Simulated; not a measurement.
# The cost of calculations on CH4BClOSi

CH4BClOSi (SMILES Cl[SiH]1BCO1) has 9 atoms, and is taken here as neutral and with spin multiplicity 1. A run at the CCSD(T)/def2-TZVPP level (233 basis functions) needed 88 s, on 4 threads of an Arm Neoverse V1.

Neighbour distances include: Si–Cl 2.06 Å, Si–O 1.67 Å, B–Si 2.01 Å, C–O 1.46 Å. Single points, run with an electronic-structure code. Hardware for each run: 4 threads of an Arm Neoverse V1.

| Method | Basis | Energy (hartree) | Correlation energy (hartree) | HOMO–LUMO gap (eV) | Dipole (D) | Wall time | Notes |
| --- | --- | --- | --- | --- | --- | --- | --- |
| PBE-D4 | def2-TZVPP (233 functions) | −889.87852 | – | 2.97 | 2.19 | 2.4 s | also forces |
| r²SCAN-D4 | def2-TZVPP (233 functions) | −890.25272 | – | 3.53 | 2.29 | 4.6 s | also forces |
| B3LYP-D4 | def2-TZVPP (233 functions) | −890.43883 | – | 4.79 | 2.37 | 4.1 s | also forces |
| PBE0-D4 | def2-TZVPP (233 functions) | −889.95509 | – | 5.17 | – | 2.8 s |  |
| ωB97X-V | def2-TZVPP (233 functions) | −890.23242 | – | 9.74 | – | 7.5 s |  |
| B2PLYP | def2-TZVPP (233 functions) | −890.02424 | – | – | – | 4.9 s | 13 frozen orbitals |
| MP2 | def2-QZVPP (431 functions) | −889.17656 | −0.85880 | – | – | 17 s | 13 frozen orbitals |
| CCSD(T) | def2-TZVPP (233 functions) | −889.16487 | −0.87541 | – | – | 88 s | 13 frozen orbitals |

At the same numerical settings on the same kind of machine, r²SCAN-D4/def2-TZVPP took about 2.0 times as long as PBE-D4/def2-TZVPP, and B3LYP-D4/def2-TZVPP about 1.8 times. No ratio to PBE-D4/def2-TZVPP is drawn for the other higher levels, since the runs differ in settings.

The CCSD(T)/def2-TZVPP run was launched with `dft run in.yaml --threads 4 --pin off --events-out ev --progress --plain --max-ram 10444MiB`.

Times are wall-clock times, each measured once on a shared host, where other jobs can slow it. The program was a development build of December 2026, and later builds may differ in speed. Unless noted, its times include a search for a lower state from other starts. The results hold for the settings shown, and need not be converged.
